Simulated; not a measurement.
# CoGe127: results and run times by method

The system is a supercell of composition CoGe127 with a charge of +1 per cell. A run at the HSE06 level (128 atoms, 1×1×1 shifted k mesh) finished in 4.4 min, on one NVIDIA GB200 GPU and 8 threads of an Arm Neoverse V2. Every run below took under five minutes.

Cell: 128 atoms, edges of 16.053 Å, angles of 60°, 22.85 Å³ per atom. Single point with forces, populations and analysis of states, computed with an electronic-structure code. Settings: plane waves to 420 eV with PAW; a 1×1×1 shifted k mesh; no spin polarisation; symmetry off. HSE06 took 4.4 min on one NVIDIA GB200 GPU and 8 threads of an Arm Neoverse V2. Result: largest force 0.367 eV/Å.

At one k point in this cell, the results of HSE06 may be off.

Starting cell: 128 atoms, edges of 16.053 Å, angles of 60°, 22.85 Å³ per atom. Its atoms' positions may differ from those above. Relaxation of the atoms, computed with an electronic-structure code. Further output: populations. Settings: plane waves to 420 eV with PAW; a 1×1×1 shifted k mesh; no spin polarisation; symmetry off. PBEsol took 12 s on one NVIDIA GB200 GPU and 8 threads of an Arm Neoverse V2. Result: gap 0.09 eV.

The HSE06 run was launched with `dft run in.yaml --threads 8 --pin off --max-ram 118750MiB --runs-dir r --events-out ev --progress --plain --backend cuda --devices 0, --max-vram 170GiB`.

Times are wall-clock times, each measured once on a shared host, where other jobs can slow it. Other jobs may have used the GPU too. The program was a development build of December 2026, and later builds may differ in speed. Gaps lie between the cell's highest filled and lowest empty level on the k mesh. Results belong to these settings; their convergence is not shown here.
